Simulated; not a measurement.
# Rb2PbS2 at 2 levels of theory: results, times and hardware

The system is a crystal of composition Rb2PbS2. A run at the r²SCAN level (5 atoms, 6×6×4 k mesh) took 16 s, on 1 thread of an Arm Neoverse V1. Every run below took under five minutes.

Cell: 5 atoms, space group P-3m1, edges of 4.855, 4.855 and 8.265 Å, angles of 90°, 90° and 120°, 33.74 Å³ per atom. Single points with forces and stress, run with an electronic-structure code. Settings: a 6×6×4 k mesh; no spin polarisation. Hardware for each run: 1 thread of an Arm Neoverse V1.
- PBE (plane waves to 420 eV with PAW; also bands on a path, DOS, Bader charges, populations and fields on a grid): 63 s; gap 1.21 eV, pressure 0.0 GPa, largest force 0.000 eV/Å
- r²SCAN (plane waves to 500 eV with PAW): 16 s; gap 1.43 eV, pressure −0.6 GPa, largest force 0.041 eV/Å

No cost ratio is given, since the runs differ in settings.

The r²SCAN run was launched with `dft run input.yaml --threads 1 --pin off --max-ram 2560MiB --backend cpu --events-out ev --progress --plain --runs-dir out`.

Times are wall-clock times, each measured once on a shared host, where other jobs can slow it. The times of the program are those of a development build of December 2026. Gaps are read on the k mesh, which can miss the band edges. The results hold for the settings shown, and need not be converged.
